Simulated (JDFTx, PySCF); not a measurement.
# How long does G₀W₀@PBE0 take for AlNH2Cl2?

The system is AlNH2Cl2 in a periodic box. A run at the G₀W₀@PBE0 level (6 atoms, 1×1×1 k mesh) needed 22 s in PySCF, on 2 threads of an Intel Xeon at 2.7 GHz, building on an earlier run.

Cell: 6 atoms, edges of 12.000, 13.000 and 12.000 Å, angles of 90°. Single points, run with PySCF 2.14.0. Settings: Gaussian basis def2-svp (all-electron); a 1×1×1 k mesh; no spin polarisation; integrals read from an earlier run. Each one ran with 2 threads of an Intel Xeon at 2.7 GHz.
- RPA@PBE (16 frozen bands; time includes a second solve with a finite-size correction): 35 s; correlation energy −3.521 eV/atom
- G₀W₀@PBE0 (16 frozen bands): 22 s; gap 11.31 eV

No cost ratio is given, because of a start from an earlier run. The 11.31 eV of G₀W₀@PBE0 is a quasiparticle gap; its starting point has 7.49 eV.

The cell is the same as above. Single point with forces, run with JDFTx 1.7.0 (patched build). Settings: plane waves to 1143 eV with PseudoDojo-SR-LDA-0.4.1-standard with smoothed tails; a 1×1×1 k mesh; no spin polarisation. LDA result: largest force 0.657 eV/Å.

The forces show that the atoms are well away from equilibrium.

The G₀W₀@PBE0 run was launched with `OMP_NUM_THREADS=2 python -u run.py > log`.

Each time is the wall time of a single run on a shared host, where other jobs can slow it. Gaps lie between the cell's highest filled and lowest empty level on the k mesh. Results belong to these settings; their convergence is not shown here.
